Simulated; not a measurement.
What PBEsol and HSE06 cost for B31SnN32

The system is a supercell of composition B31SnN32 with a charge of −1 per cell. A run at the HSE06 level (64 atoms, 1×1×1 shifted k mesh) finished in 53 s, on 7 threads of an Arm Neoverse V2. Every run below took under a minute.

Starting cell: 64 atoms, edges of 7.212 Å, angles of 90°, 5.86 Å³ per atom. Relaxation of the atoms, computed with an electronic-structure code. Further output: populations. Settings: plane waves to 420 eV with PAW; a 1×1×1 shifted k mesh; no spin polarisation; symmetry off. PBEsol took 32 s on 7 threads of an Arm Neoverse V2. Result: gap 0.79 eV.

Cell: 64 atoms, edges of 7.212 Å, angles of 90°, 5.86 Å³ per atom. Its atoms' positions may differ from those above. Single point with forces, populations and analysis of states, run with an electronic-structure code. Settings: plane waves to 420 eV with PAW; a 1×1×1 shifted k mesh; no spin polarisation; symmetry off. HSE06 took 53 s on 7 threads of an Arm Neoverse V2. Result: gap 1.47 eV, largest force 0.348 eV/Å.

At one k point in this cell, the results of HSE06 may be off.

The HSE06 run was launched with:
    dft run in.yaml --threads 7 --pin off --max-ram 13300MiB --runs-dir r --events-out ev --progress --plain

Times are wall-clock times, each measured once on a host shared with other jobs, which makes it rough. The times of the program are those of a development build of December 2026. Gaps lie between the cell's highest filled and lowest empty level on the k mesh. The 1×1×1 mesh is coarse, and a denser one would cost more. Results belong to these settings; their convergence is not shown here.
